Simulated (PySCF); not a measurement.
How long does PBE0 take for C8H11NO?

C8H11NO (SMILES C=CCC(=O)N=C(C)C=C) has 21 atoms, and is taken here as neutral and with spin multiplicity 1. A run at the PBE0/def2-SVP level (195 basis functions) took 17 s in PySCF, on 1 thread of an Arm Neoverse V2. Every run below took under a minute.

Neighbour distances: C–O 1.21 Å, C–N 1.26 to 1.35 Å, C–C 1.32 to 1.54 Å, C–H 1.08 to 1.09 Å. NMR calculation, run with PySCF 2.14.0 (with in-house routines). Settings: 6-31G* (162 functions); density fitting. B97-2 took 24 s on 1 thread of an Arm Neoverse V2. Result: mean C shielding 88.8 ppm, mean H shielding 28.26 ppm, HOMO–LUMO gap 4.81 eV.

The geometry is the same as above. Single point, computed with PySCF 2.14.0 (with in-house routines). Settings: def2-SVP (195 functions); density fitting. PBE0 took 17 s on 1 thread of an Arm Neoverse V2. Result: energy −440.55020 hartree, HOMO–LUMO gap 5.11 eV, dipole 4.29 D.

Times are wall-clock times, each measured once on a host shared with other jobs, which makes it rough. Results belong to these settings; their convergence is not shown here.
